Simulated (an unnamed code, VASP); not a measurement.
# Timings for Sb: PBE, B3LYP and more

The system is a crystal of composition Sb. A relaxation of cell and atoms at the B3LYP level (1 atom, 4×4×4 k mesh) finished in 29 s in the unnamed code, on one NVIDIA H100 GPU and 2 threads of an AMD EPYC 7R13 (Zen 3).

Starting cell: 1 atom, space group Pm-3m, edges of 3.160 Å, angles of 90°, 31.55 Å³ per atom. Relaxations of cell and atoms, run with the unnamed code. Settings: no spin polarisation.

| Method | Basis | k mesh | Relaxed volume (Å³/atom) | Gap (eV) | Wall time | Hardware | Notes |
| --- | --- | --- | --- | --- | --- | --- | --- |
| PBE | PAW, 420 eV | 8×8×8 | 30.20 | none | 2.1 s | 2 threads, Arm Neoverse V2 |  |
| r²SCAN | PAW, 500 eV | 14×14×14 | 29.43 | none | 32 s | 1 thread, Arm Neoverse V1 |  |
| HF | PAW, 420 eV | 4×4×4 | 29.44 | none | 34 s | 1 × NVIDIA H100 + 2 threads, AMD EPYC 7R13 (Zen 3) |  |
| B3LYP | PAW, 420 eV | 4×4×4 | 30.52 | none | 29 s | 1 × NVIDIA H100 + 2 threads, AMD EPYC 7R13 (Zen 3) | also fields on a grid |
| HSE06 | PAW, 420 eV | 4×4×4 | 28.39 | none | 18 s | 1 × NVIDIA H100 + 2 threads, AMD EPYC 7R13 (Zen 3) |  |
| PBE0 | PAW, 420 eV | 4×4×4 | 28.32 | none | 26 s | 1 × NVIDIA H100 + 2 threads, AMD EPYC 7R13 (Zen 3) |  |

No ratio to PBE is drawn for the higher levels, since the runs differ in hardware and settings.

The cell is the same as at the start above. Single points, run with VASP 6.6.1. Settings: plane waves to 520 eV with PAW (Sb); no spin polarisation.

| Method | k mesh | Gap (eV) | Pressure (GPa) | Hardware | Notes |
| --- | --- | --- | --- | --- | --- |
| PBEsol | 5×5×5 | none | −4.7 | 1 MPI rank, Intel Xeon Platinum 8488C (Sapphire Rapids) | also fields on a grid |
| r²SCAN | 5×5×5 | none | −3.5 | 1 MPI rank, Intel Xeon Platinum 8488C (Sapphire Rapids) | also fields on a grid |
| HF | 4×4×4 | none | −40.0 | 1 MPI rank, Intel Xeon Platinum 8259CL (Cascade Lake) |  |
| HSE06 | 5×5×5 | none | −5.3 | 1 MPI rank, Intel Xeon Platinum 8488C (Sapphire Rapids) | also fields on a grid |

Each step of the HSE06 (VASP) run was launched with `mpirun -np 1 vasp_std > vasp.out`.

Each time is the wall time of a single run on a host shared with other jobs, which makes it rough. Other jobs may have used the GPU too. The unnamed code was a development build of December 2026, and later builds may differ in speed. The 4×4×4 mesh is coarse, and a denser one would cost more. The results hold for the settings shown, and need not be converged.
